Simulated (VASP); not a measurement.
# The cost of calculations on Li16O7Cl

The system is a supercell of composition Li16O7Cl with a charge of +1 per cell. A run at the r²SCAN level (24 atoms, 4×4×4 k mesh) finished in 18 min in VASP, with 1 MPI rank on an Intel Xeon.

Cell: 24 atoms, edges of 6.520 Å, angles of 60°, 8.16 Å³ per atom. Single points with forces and stress, run with VASP 6.6.1. Settings: a 4×4×4 k mesh; no spin polarisation. Hardware for each run: 1 MPI rank on an Intel Xeon.

| Method | Basis | Largest force (eV/Å) | Wall time | Notes |
| --- | --- | --- | --- | --- |
| PBE | PAW (Cl, Li_sv, O), 650 eV | 0.018 | 3.3 min |  |
| r²SCAN | PAW (Cl, Li_sv, O), 720 eV | 0.030 | 18 min | also field gradients |

No cost ratio is given, since the runs differ in settings. The time of r²SCAN includes a first step with PBE, which took 3.3 min.

Each step of the r²SCAN run was launched with `mpirun -np 1 vasp_std > vasp.out`.

Times are wall-clock times, each measured once on a shared host, where other jobs can slow it. Results belong to these settings; their convergence is not shown here.
